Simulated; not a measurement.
# What PBE and PBE0 cost for ZrSe2

ZrSe2 has 3 atoms, and is taken here as neutral and with spin multiplicity 3, which need not be its ground state. A run at the PBE0-D4/def2-TZVP level (136 basis functions) took 9.5 s, on 4 threads of an Intel Xeon Platinum 8559C (Emerald Rapids). Every run below took under ten seconds.

Neighbour distances: Zr–Se 2.43 Å, Se–Se 2.38 Å. Single points, computed with an electronic-structure code. Settings: def2-TZVP (136 functions); unrestricted; no search from other starts; core potential. Each one ran with 4 threads of an Intel Xeon Platinum 8559C (Emerald Rapids).
- PBE-D4 (started from an earlier run): 2.5 s; energy −4849.46849 hartree
- r²SCAN-D4 (started from an earlier run): 6.5 s; energy −4850.16756 hartree
- PBE0-D4: 9.5 s; energy −4849.59074 hartree

No ratio to PBE-D4 is drawn for r²SCAN-D4 or PBE0-D4, because of different settings or a start from an earlier run.

The PBE0-D4 run was launched with `dft run in.yaml --threads 4 --pin off --events-out ev --progress --plain --max-ram 3916MiB`.

Each time is the wall time of a single run on a host shared with other jobs, which makes it rough. The program was a development build of December 2026, and later builds may differ in speed. The results hold for the settings shown, and need not be converged.
